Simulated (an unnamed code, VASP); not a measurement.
# B9N9O: results and run times by method

The system is a slab of composition B9N9O. A relaxation of the atoms at the r²SCAN-D3(BJ) level (19 atoms, 2×2×1 k mesh) finished in 3.4 min in the unnamed code, on 4 threads of an AMD EPYC 9R45 (Zen 5).

Starting cell: 19 atoms, edges of 7.530, 7.530 and 11.000 Å, angles of 90°, 90° and 120°. Relaxation of the atoms, run with the unnamed code. Settings: plane waves to 500 eV with PAW; a 2×2×1 k mesh; spin-polarised. r²SCAN-D3(BJ) took 3.4 min on 4 threads of an AMD EPYC 9R45 (Zen 5). Result: gap 3.84 eV.

Cell: 19 atoms, edges of 7.530, 7.530 and 11.000 Å, angles of 90°, 90° and 120°. Its atoms' positions may differ from those above. Single point with forces, stress and populations, run with VASP 6.6.1. Settings: plane waves to 520 eV with PAW (B, N, O); a 2×2×1 k mesh; spin-polarised; PBE-D3(BJ). Result: gap 2.00 eV, largest force 7.355 eV/Å.

The forces show that the atoms are well away from equilibrium.

The r²SCAN-D3(BJ) run was launched with `dft run input.yaml --threads 4 --pin off --max-ram 10240MiB --backend cpu --events-out ev --progress --plain --runs-dir out`.

Times are wall-clock times, each measured once on a host shared with other jobs, which makes it rough. The unnamed code was a development build of December 2026, and later builds may differ in speed. Gaps lie between the cell's highest filled and lowest empty level on the k mesh. Some runs may not have reached the lowest state. Results belong to these settings; their convergence is not shown here.
